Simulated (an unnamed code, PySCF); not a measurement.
Timings for C5H6: PBE, MP2 and more

C5H6 has 11 atoms, and is taken here with a charge of +1 and with spin multiplicity 2. A run at the MP2/def2-QZVPP level (460 basis functions) took 43 s in the unnamed code, on 4 threads of an Intel Xeon Platinum 8259CL (Cascade Lake).

Neighbour distances: C–C 1.34 to 1.49 Å, C–H 1.08 to 1.10 Å. Single points, computed with the unnamed code. Settings: unrestricted. Hardware for each run: 4 threads of an Intel Xeon Platinum 8259CL (Cascade Lake).

Method     Basis                       Energy (hartree)  Correlation energy (hartree)  Wall time  Notes
PBE-D4     def2-TZVPP                  −193.60694        –                             3.5 s
r²SCAN-D4  def2-TZVPP                  −193.74811        –                             7.4 s
B3LYP-D4   def2-TZVPP                  −193.88100        –                             5.2 s
PBE0-D4    def2-TZVPP                  −193.63177        –                             5.0 s
ωB97M-V    def2-TZVPP                  −193.77144        –                             11 s
B2PLYP     def2-TZVPP                  −193.68155        –                             7.3 s      5 frozen orbitals
MP2        def2-QZVPP (460 functions)  −193.39639        −0.78490                      43 s       5 frozen orbitals
CCSD(T)    def2-TZVPP                  −193.42024        −0.81718                      12 min     5 frozen orbitals

No ratio to PBE-D4/def2-TZVPP is drawn for the higher levels, because of different settings or searches for a lower state.

Another geometry was used too. Neighbour distances: C–C 1.40 to 1.48 Å, C–H 1.09 to 1.11 Å. Single points, computed with PySCF 2.14.0 (with in-house routines). Settings: unrestricted; density fitting.

Method       Basis                      Energy (hartree)
PBE-D3(BJ)   def2-TZVP (191 functions)  −193.61455
TPSS         6-31G* (82 functions)      −193.84387
HF           def2-TZVP (191 functions)  −192.60600
PBE0-D3(BJ)  def2-TZVP (191 functions)  −193.63782

The MP2/def2-QZVPP run was launched with:
    dft run input.yaml --threads 4 --pin off --max-ram 10240MiB --backend cpu --events-out ev --progress --plain --runs-dir out

Times are wall-clock times, each measured once on a shared host, where other jobs can slow it. The times of the unnamed code are those of a development build of December 2026. Unless noted, its times include a search for a lower state from other starts. The results hold for the settings shown, and need not be converged.
